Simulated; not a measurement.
# AlSiH4S: results and run times by method

AlSiH4S has 7 atoms, and is taken here with a charge of +1 and with spin multiplicity 1. A run at the CCSD(T)/def2-TZVPP level (182 basis functions) needed 24 s, on 2 threads of an Arm Neoverse V2. Every run below took under a minute.

Neighbour distances: Si–S 2.14 Å, Al–S 2.19 Å, Al–Si 2.40 Å, Si–H 1.48 Å. No bond of normal length joins AlSiH2S, H and H, which come within 0.78 Å. Single points, run with an electronic-structure code. Settings: def2-TZVPP (182 functions). Hardware for each run: 2 threads of an Arm Neoverse V2.

| Method | Energy (hartree) | Correlation energy (hartree) | HOMO–LUMO gap (eV) | Wall time | Notes |
| --- | --- | --- | --- | --- | --- |
| PBE-D4 | −931.79278 | – | – | 2.2 s |  |
| r²SCAN-D4 | −932.16394 | – | – | 5.5 s |  |
| B3LYP-D4 | −932.31513 | – | – | 2.5 s |  |
| PBE0-D4 | −931.87150 | – | 3.24 | 2.8 s |  |
| ωB97M-V | −932.17344 | – | – | 11 s |  |
| CCSD(T) | −930.88287 | −0.43649 | – | 24 s | 15 frozen orbitals |

At the same numerical settings on the same kind of machine, r²SCAN-D4 took about 2.5 times as long as PBE-D4, ωB97M-V about 4.8 times and CCSD(T) about 11 times.

The CCSD(T) run was launched with `dft run in.yaml --threads 2 --pin off --events-out ev --progress --plain --max-ram 4352MiB`.

Times are wall-clock times, each measured once on a host shared with other jobs, which makes it rough. The times of the program are those of a development build of December 2026. Unless noted, its times include a search for a lower state from other starts. Results belong to these settings; their convergence is not shown here.
